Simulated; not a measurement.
AlGe7AsH16 at 5 levels of theory: results, times and hardware

AlGe7AsH16 has 25 atoms, and is taken here as neutral and with spin multiplicity 1. A run at the PBE0-D4/def2-SVP level (354 basis functions) took 47 s, on 4 threads of an Arm Neoverse V2, building on an earlier run. Every run below took under a minute.

Neighbour distances include: Ge–As 2.44 Å, Ge–Ge 2.43 to 2.44 Å, Al–As 2.58 Å, Al–Ge 2.48 to 2.49 Å. Single points, run with an electronic-structure code. Settings: no search from other starts. Each one ran with 4 threads of an Arm Neoverse V2.

Method     Basis                     Energy (hartree)  HOMO–LUMO gap (eV)  Dipole (D)  Wall time  Notes
PBE-D4     def2-SVP (354 functions)  −17022.20992      4.01                –           15 s       started from an earlier run
r²SCAN-D4  def2-SVP (354 functions)  −17024.84307      4.43                –           31 s       started from an earlier run
HF         6-31G (261 functions)     −17010.25175      10.62               –           17 s
B3LYP-D4   6-31G (261 functions)     −17024.62736      5.28                –           23 s
PBE0-D4    def2-SVP (354 functions)  −17022.70783      5.73                3.98        47 s       started from an earlier run; also forces

On like hardware and at like settings, B3LYP-D4/6-31G took about 1.3 times as long as HF/6-31G. No ratio to HF/6-31G is drawn for PBE0-D4/def2-SVP, since the runs differ in settings.

The PBE0-D4/def2-SVP run was launched with:
    dft run in.yaml --threads 4 --pin off --events-out ev --progress --plain --max-ram 6963MiB

Each time is the wall time of a single run on a host shared with other jobs, which makes it rough. The times of the program are those of a development build of December 2026. The results hold for the settings shown, and need not be converged.
